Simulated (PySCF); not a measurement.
# C2H6GaN: results and run times by method

C2H6GaN (SMILES C#[C][GaH2-][NH3+]) has 10 atoms, and is taken here as neutral and with spin multiplicity 1. An NMR calculation at the B3LYP/pcSseg-2 level (255 basis functions) finished in 19 s in PySCF, on 1 thread of an Intel Xeon 6975P-C (Granite Rapids).

Neighbour distances include: Ga–N 2.14 Å, Ga–C 1.95 Å, C–C 1.22 Å, Ga–H 1.57 Å. NMR calculations, computed with PySCF 2.14.0 (with in-house routines). Settings: pcSseg-2 (255 functions); density fitting. Each run used 1 thread of an Intel Xeon 6975P-C (Granite Rapids).

| Method | Mean C shielding (ppm) | Mean H shielding (ppm) | HOMO–LUMO gap (eV) | Wall time |
| --- | --- | --- | --- | --- |
| B97-D | 83.3 | 28.80 | 4.70 | 27 s |
| PBE | 78.5 | 28.60 | 4.61 | 26 s |
| B3LYP | 77.6 | 28.82 | 6.03 | 19 s |
| PBE0 | 80.7 | 28.69 | 6.57 | 22 s |
| mPW1PW91 | 80.4 | 28.74 | 6.58 | 26 s |

On like hardware and at like settings, PBE0 took about 0.86 times as long as PBE. A ratio under one can come from fewer iterations or a quieter host.

Times are wall-clock times, each measured once on a host shared with other jobs, which makes it rough. Results belong to these settings; their convergence is not shown here.
